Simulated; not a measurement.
Timings for CH5F3InN: r²SCAN and PBE0

CH5F3InN (SMILES C[NH2+][In-]([F])([F])[F]) has 11 atoms, and is taken here as neutral and with spin multiplicity 3, which need not be its ground state. A run at the PBE0/def2-SVPD level (181 basis functions) needed 2.0 min, on 2 threads of an Intel Xeon Platinum 8488C (Sapphire Rapids).

Neighbour distances include: In–F 1.95 to 1.96 Å, In–N 2.28 Å, C–N 1.47 Å, N–H 1.02 Å. Single point, computed with an electronic-structure code. Settings: def2-SVPD (181 functions); unrestricted; core potential. PBE0 took 2.0 min on 2 threads of an Intel Xeon Platinum 8488C (Sapphire Rapids). Result: energy −584.74123 hartree.

Another geometry was used too. Neighbour distances include: In–F 1.96 Å, In–N 2.25 Å, C–N 1.46 Å, N–H 1.02 Å. Single point, run with an electronic-structure code. Settings: def2-SVP (121 functions); unrestricted; no search from other starts; core potential. r²SCAN-D4 took 10 s on 2 threads of an Intel Xeon Platinum 8488C (Sapphire Rapids). Result: energy −585.00984 hartree.

The PBE0/def2-SVPD run was launched with:
    dft run input.yaml --threads 2 --pin off --max-ram 5220MiB --events-out events.jsonl --progress --plain --runs-dir runs

Each time is the wall time of a single run on a host shared with other jobs, which makes it rough. The times of the program are those of a development build of December 2026. Unless noted, its times include a search for a lower state from other starts. The results hold for the settings shown, and need not be converged.
